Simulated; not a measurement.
# Timings for InSi2NH8: PBE, CCSD(T) and more

InSi2NH8 has 12 atoms, and is taken here as neutral and with spin multiplicity 1. A run at the CCSD(T)/def2-TZVPP level (277 basis functions) needed 2.4 min, on 4 threads of an Intel Xeon Platinum 8488C (Sapphire Rapids). Every run below took under five minutes.

Neighbour distances: In–Si 2.79 Å, Si–N 1.70 Å, Si–H 1.48 to 1.51 Å, N–H 1.01 Å. No bond of normal length joins SiNH5 and InSiH3, which come within 2.19 Å. Single points, run with an electronic-structure code. Settings: core potential. Hardware for each run: 4 threads of an Intel Xeon Platinum 8488C (Sapphire Rapids).

| Method | Basis | Energy (hartree) | Correlation energy (hartree) | HOMO–LUMO gap (eV) | Dipole (D) | Wall time | Notes |
| --- | --- | --- | --- | --- | --- | --- | --- |
| PBE-D4 | def2-TZVPP (277 functions) | −828.37067 | – | 2.22 | 1.80 | 2.8 s | also forces |
| r²SCAN-D4 | def2-TZVPP (277 functions) | −828.72203 | – | 2.54 | 1.81 | 4.3 s | also forces |
| PBE0-D4 | def2-TZVPP (277 functions) | −828.43244 | – | 3.70 | – | 3.2 s |  |
| ωB97M-V | def2-TZVPP (277 functions) | −828.59769 | – | 7.07 | 1.84 | 10 s | also forces |
| ωB97X-V | def2-TZVPP (277 functions) | −828.60279 | – | 7.39 | – | 7.5 s |  |
| B2PLYP | def2-TZVPP (277 functions) | −828.23052 | – | – | – | 6.0 s | 15 frozen orbitals |
| MP2 | def2-QZVPP (519 functions) | −827.25177 | −0.99149 | – | – | 22 s | 15 frozen orbitals |
| CCSD(T) | def2-TZVPP (277 functions) | −827.08238 | −0.84436 | – | – | 2.4 min | 15 frozen orbitals |

On like hardware and at like settings, r²SCAN-D4/def2-TZVPP took about 1.5 times as long as PBE-D4/def2-TZVPP, and ωB97M-V/def2-TZVPP about 3.6 times. No ratio to PBE-D4/def2-TZVPP is drawn for the other higher levels, since the runs differ in settings.

The CCSD(T)/def2-TZVPP run was launched with `dft run in.yaml --threads 4 --pin off --events-out ev --progress --plain --max-ram 10444MiB`.

Each time is the wall time of a single run on a host shared with other jobs, which makes it rough. The program was a development build of December 2026, and later builds may differ in speed. Unless noted, its times include a search for a lower state from other starts. The results hold for the settings shown, and need not be converged.
